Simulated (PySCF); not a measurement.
# What PBE and PBE0 cost for C7H5BrF2

C7H5BrF2 (SMILES FC(F)c1cccc(Br)c1) has 15 atoms, and is taken here as neutral and with spin multiplicity 1. An NMR calculation at the PBE0/6-31G* level (168 basis functions) needed 45 s in PySCF, on 1 thread of an Arm Neoverse N1. Every run below took under five minutes.

Neighbour distances: C–Br 1.90 Å, C–F 1.36 Å, C–C 1.38 to 1.50 Å, C–H 1.08 to 1.10 Å. NMR calculation, run with PySCF 2.14.0 (with in-house routines). Settings: 6-31G* (168 functions); density fitting. PBE0 took 45 s on 1 thread of an Arm Neoverse N1. Result: mean C shielding 70.5 ppm, mean H shielding 25.01 ppm, HOMO–LUMO gap 6.42 eV.

Another geometry was used too. Neighbour distances: C–Br 1.91 Å, C–F 1.35 Å, C–C 1.39 to 1.51 Å, C–H 1.08 to 1.10 Å. NMR calculation, computed with PySCF 2.14.0 (with in-house routines). Settings: cc-pVDZ (178 functions); density fitting. PBE took 80 s on 1 thread of an Arm Neoverse N1. Result: mean C shielding 66.2 ppm, mean H shielding 24.28 ppm, HOMO–LUMO gap 4.46 eV.

Each time is the wall time of a single run on a host shared with other jobs, which makes it rough. The results hold for the settings shown, and need not be converged.
